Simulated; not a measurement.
# How long does PBE-QIDH take for C5H3NO?

C5H3NO (SMILES N#Cc1ccco1) has 10 atoms, and is taken here as neutral and with spin multiplicity 3, which need not be its ground state. A run at the PBE-QIDH/ANO-RCC-VTZP level (252 basis functions) finished in 58 s, on 4 threads of an Arm Neoverse V1. Every run below took under a minute.

Neighbour distances: C–O 1.33 to 1.35 Å, C–N 1.15 Å, C–C 1.37 to 1.41 Å, C–H 1.07 Å. Single point, run with an electronic-structure code. Settings: def2-SVP (113 functions); unrestricted; no search from other starts. r²SCAN-D4 took 3.9 s on 2 threads of an Intel Xeon at 2.7 GHz. Result: energy −321.72080 hartree.

Another geometry was used too. Neighbour distances: C–O 1.34 to 1.36 Å, C–N 1.15 Å, C–C 1.36 to 1.42 Å, C–H 1.08 Å. Single point with forces, computed with an electronic-structure code. Settings: ANO-RCC-VTZP (252 functions); unrestricted. PBE-QIDH (7 frozen orbitals) took 58 s on 4 threads of an Arm Neoverse V1. Result: energy −321.98914 hartree.

The PBE-QIDH/ANO-RCC-VTZP run was launched with `dft run in.yaml --threads 4 --pin off --events-out ev --progress --plain --max-ram 10444MiB`.

Each time is the wall time of a single run on a shared host, where other jobs can slow it. The program was a development build of December 2026, and later builds may differ in speed. Unless noted, its times include a search for a lower state from other starts. The results hold for the settings shown, and need not be converged.
